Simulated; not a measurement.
# What PBE and CCSD(T) cost for MgAlHClF

MgAlHClF has 5 atoms, and is taken here as neutral and with spin multiplicity 1. A run at the CCSD(T)/def2-TZVPP level (161 basis functions) needed 53 s, on 2 threads of an Arm Neoverse V1. Every run below took under a minute.

Neighbour distances: Mg–Cl 2.34 Å, Mg–Al 2.94 Å, Mg–F 2.16 Å, F–H 0.98 Å. Single points, run with an electronic-structure code. Settings: def2-TZVPP (161 functions). Each run used 2 threads of an Arm Neoverse V1.

| Method | Energy (hartree) | Correlation energy (hartree) | HOMO–LUMO gap (eV) | Wall time | Notes |
| --- | --- | --- | --- | --- | --- |
| PBE-D4 | −1002.73250 | – | – | 2.1 s |  |
| r²SCAN-D4 | −1003.13717 | – | – | 5.5 s |  |
| B3LYP-D4 | −1003.33667 | – | – | 2.5 s |  |
| PBE0-D4 | −1002.80641 | – | 2.53 | 4.4 s |  |
| ωB97M-V | −1003.19480 | – | – | 13 s |  |
| CCSD(T) | −1001.93702 | −0.77188 | – | 53 s | 12 frozen orbitals |

At the same numerical settings on the same kind of machine, r²SCAN-D4 took about 2.6 times as long as PBE-D4, ωB97M-V about 5.9 times and CCSD(T) about 25 times.

The CCSD(T) run was launched with `dft run in.yaml --threads 2 --pin off --events-out ev --progress --plain --max-ram 4352MiB`.

Times are wall-clock times, each measured once on a host shared with other jobs, which makes it rough. The times of the program are those of a development build of December 2026. Unless noted, its times include a search for a lower state from other starts. The results hold for the settings shown, and need not be converged.
